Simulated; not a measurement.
C2H2BO: results and run times by method

C2H2BO has 6 atoms, and is taken here as neutral and with spin multiplicity 2. A run at the CCSD(T)/def2-TZVPP level (152 basis functions) needed 2.1 min, on 2 threads of an Arm Neoverse V1. Every run below took under five minutes.

Neighbour distances: C–O 1.31 to 1.34 Å, B–C 1.34 Å, C–H 1.11 Å, B–H 1.17 Å. Single points, computed with an electronic-structure code. Settings: def2-TZVPP (152 functions); unrestricted. Each run used 2 threads of an Arm Neoverse V1.

Method     Energy (hartree)  Correlation energy (hartree)  Wall time  Notes
PBE-D4     −177.07847        –                             8.5 s
r²SCAN-D4  −177.18968        –                             25 s
B3LYP-D4   −177.30349        –                             9.0 s
PBE0-D4    −177.07638        –                             13 s
ωB97M-V    −177.22543        –                             29 s
CCSD(T)    −176.91229        −0.63377                      2.1 min    4 frozen orbitals

No ratio to PBE-D4 is drawn for the higher levels, because of different settings or searches for a lower state. ⟨S²⟩ of the unrestricted determinant reaches 1.23, against 0.75 for a pure spin state. The T1 diagnostic reaches 0.055, so coupled cluster is less dependable here than usual.

The CCSD(T) run was launched with:
    dft run in.yaml --threads 2 --pin off --events-out ev --progress --plain --max-ram 4352MiB

Times are wall-clock times, each measured once on a shared host, where other jobs can slow it. The times of the program are those of a development build of December 2026. Unless noted, its times include a search for a lower state from other starts. Results belong to these settings; their convergence is not shown here.
